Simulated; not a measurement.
# Timings for C3H6AlLi: HF and r²SCAN

C3H6AlLi has 11 atoms, and is taken here as neutral and with spin multiplicity 1. A run at the r²SCAN-D4/def2-SVP level (99 basis functions) needed 5.7 s, on 2 threads of an AMD EPYC (Zen 3). Every run below took under ten seconds.

Neighbour distances include: Al–C 2.01 to 2.35 Å, Li–Al 2.69 Å, C–C 1.35 to 1.51 Å, Al–H 1.54 Å. Single points, run with an electronic-structure code. Each one ran with 2 threads of an AMD EPYC (Zen 3).

| Method | Basis | Energy (hartree) | Wall time | Notes |
| --- | --- | --- | --- | --- |
| r²SCAN-D4 | def2-SVP (99 functions) | −367.55692 | 5.7 s | no search from other starts |
| HF | STO-3G (35 functions) | −362.00691 | 0.74 s |  |

No cost ratio is given, since the runs differ in settings.

The r²SCAN-D4/def2-SVP run was launched with `dft run input.yaml --threads 2 --pin off --max-ram 4350MiB --events-out events.jsonl --progress --plain --runs-dir runs`.

Times are wall-clock times, each measured once on a shared host, where other jobs can slow it. The program was a development build of December 2026, and later builds may differ in speed. Unless noted, its times include a search for a lower state from other starts. Results belong to these settings; their convergence is not shown here.
